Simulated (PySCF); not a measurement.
# How long does PBE0 take for C5H6N2O2?

C5H6N2O2 (SMILES Cn1nc(O)ccc1=O) has 15 atoms, and is taken here as neutral and with spin multiplicity 1. An NMR calculation at the PBE0/pcSseg-2 level (408 basis functions) took 5.1 min in PySCF, on 2 threads of an Intel Xeon at 2.5 GHz.

Neighbour distances include: N–N 1.34 Å, C–O 1.22 to 1.35 Å, C–N 1.29 to 1.45 Å, C–C 1.35 to 1.45 Å. NMR calculations, computed with PySCF 2.14.0 (with in-house routines). Settings: pcSseg-2 (408 functions); density fitting. Hardware for each run: 2 threads of an Intel Xeon at 2.5 GHz.

| Method | Mean C shielding (ppm) | Mean H shielding (ppm) | HOMO–LUMO gap (eV) | Wall time | Notes |
| --- | --- | --- | --- | --- | --- |
| KT3 | 64.0 | 26.88 | 2.90 | 4.3 min |  |
| B97-2 | 58.6 | 26.76 | 4.47 | 2.6 min |  |
| PBE0 | 57.0 | 26.62 | 4.75 | 5.1 min | also field gradients, a triplet excitation and fields on a grid |
| ωB97X-D | 55.4 | 26.71 | 8.25 | 4.0 min |  |

At the same numerical settings on the same kind of machine, ωB97X-D took about as long as KT3. No ratio to KT3 is drawn for PBE0, since the runs differ in settings.

Each time is the wall time of a single run on a shared host, where other jobs can slow it. Results belong to these settings; their convergence is not shown here.
